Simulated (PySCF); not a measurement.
# Timings for C6H8F2: WP04 and PBE0

C6H8F2 (SMILES CC12CC1C2C(F)F) has 16 atoms, and is taken here as neutral and with spin multiplicity 1. A TDDFT calculation at the PBE0/def2-SVPD level (230 basis functions) took 39 s in PySCF, on 1 thread of an Intel Xeon Platinum 8488C (Sapphire Rapids). Every run below took under a minute.

Neighbour distances: C–F 1.36 Å, C–C 1.48 to 1.51 Å, C–H 1.07 to 1.10 Å. TDDFT calculation with polarisability, computed with PySCF 2.14.0 (with in-house routines). Settings: def2-SVPD (230 functions); density fitting. PBE0 (6 singlets and 2 triplets) took 39 s on 1 thread of an Intel Xeon Platinum 8488C (Sapphire Rapids). Result: lowest singlet excitation 6.93 eV, HOMO–LUMO gap 8.05 eV.

Another geometry was used too. Neighbour distances: C–F 1.36 Å, C–C 1.49 to 1.51 Å, C–H 1.07 to 1.10 Å. NMR calculation, computed with PySCF 2.14.0 (with in-house routines). Settings: pcSseg-1 (176 functions); density fitting. WP04 took 34 s on 1 thread of an Arm Neoverse N1. Result: mean C shielding 132.7 ppm, mean H shielding 29.85 ppm, HOMO–LUMO gap 8.24 eV.

Times are wall-clock times, each measured once on a host shared with other jobs, which makes it rough. The results hold for the settings shown, and need not be converged.
